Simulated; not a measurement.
# The cost of calculations on C2FLiS

C2FLiS has 5 atoms, and is taken here as neutral and with spin multiplicity 1. A run at the r²SCAN-D4/def2-SVP level (69 basis functions) took 2.3 s, on 1 thread of an Arm Neoverse V1. Every run below took under ten seconds.

Neighbour distances: C–S 1.63 Å, C–C 1.24 Å, Li–F 1.70 Å, Li–C 2.01 to 2.42 Å. Single points, computed with an electronic-structure code. Each run used 1 thread of an Arm Neoverse V1.

| Method | Basis | Energy (hartree) | Wall time | Notes |
| --- | --- | --- | --- | --- |
| r²SCAN-D4 | def2-SVP (69 functions) | −581.27407 | 2.3 s | no search from other starts |
| HF | STO-3G (29 functions) | −573.18126 | 0.16 s |  |

No ratio is drawn from the two times, since the runs differ in settings.

The r²SCAN-D4/def2-SVP run was launched with `dft run input.yaml --threads 1 --pin off --max-ram 2610MiB --events-out events.jsonl --progress --plain --runs-dir runs`.

Times are wall-clock times, each measured once on a host shared with other jobs, which makes it rough. The program was a development build of December 2026, and later builds may differ in speed. Unless noted, its times include a search for a lower state from other starts. The results hold for the settings shown, and need not be converged.
